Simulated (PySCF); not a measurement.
How long does B3LYP take for C9H16?

C9H16 (SMILES C=C1CC1(CC)C(C)C) has 25 atoms, and is taken here as neutral and with spin multiplicity 1. A run at the B3LYP/def2-SVP level (206 basis functions) finished in 21 s in PySCF, on 1 thread of an Arm Neoverse V1. Every run below took under a minute.

Neighbour distances: C–C 1.31 to 1.53 Å, C–H 1.08 to 1.10 Å. NMR calculation, run with PySCF 2.14.0 (with in-house routines). Settings: pcSseg-1 (233 functions); density fitting; continuum solvent, water. mPW1PW91 took 49 s on 1 thread of an Arm Neoverse V1. Result: mean C shielding 138.2 ppm, mean H shielding 30.03 ppm, HOMO–LUMO gap 7.81 eV.

The geometry is the same as above. Single point, computed with PySCF 2.14.0 (with in-house routines). Settings: def2-SVP (206 functions); density fitting; continuum solvent, water. B3LYP took 21 s on 1 thread of an Arm Neoverse V1. Result: energy −352.27816 hartree, HOMO–LUMO gap 7.43 eV, dipole 0.80 D.

Times are wall-clock times, each measured once on a shared host, where other jobs can slow it. The results hold for the settings shown, and need not be converged.
